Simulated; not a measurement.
# Ga48Bi2O70: results and run times by method

The system is a supercell of composition Ga48Bi2O70. A run at the HSE06 level (120 atoms, 1×1×1 shifted k mesh) finished in 86 s, on one NVIDIA GB300 GPU and 8 threads of an Arm Neoverse V2. Every run below took under five minutes.

Cell: 120 atoms, edges of 12.277, 9.142 and 11.621 Å, angles of 90°, 103.7° and 90°, 10.56 Å³ per atom. Single point with forces, populations and analysis of states, computed with an electronic-structure code. Settings: plane waves to 420 eV with PAW; a 1×1×1 shifted k mesh; no spin polarisation; symmetry off. HSE06 took 86 s on one NVIDIA GB300 GPU and 8 threads of an Arm Neoverse V2. Result: gap 2.02 eV, largest force 0.465 eV/Å.

Starting cell: 120 atoms, edges of 12.277, 9.142 and 11.621 Å, angles of 90°, 103.7° and 90°, 10.56 Å³ per atom. Its atoms' positions may differ from those above. Relaxation of the atoms, run with an electronic-structure code. Further output: populations. Settings: plane waves to 420 eV with PAW; a 1×1×1 shifted k mesh; no spin polarisation; symmetry off. PBEsol took 33 s on one NVIDIA GB300 GPU and 8 threads of an Arm Neoverse V2. Result: gap 0.94 eV.

The HSE06 run was launched with `dft run in.yaml --threads 8 --pin off --max-ram 118750MiB --runs-dir r --events-out ev --progress --plain --backend cuda --devices 0,`.

Each time is the wall time of a single run on a shared host, where other jobs can slow it. Other jobs may have used the GPU too. The program was a development build of December 2026, and later builds may differ in speed. Gaps lie between the cell's highest filled and lowest empty level on the k mesh. Results belong to these settings; their convergence is not shown here.
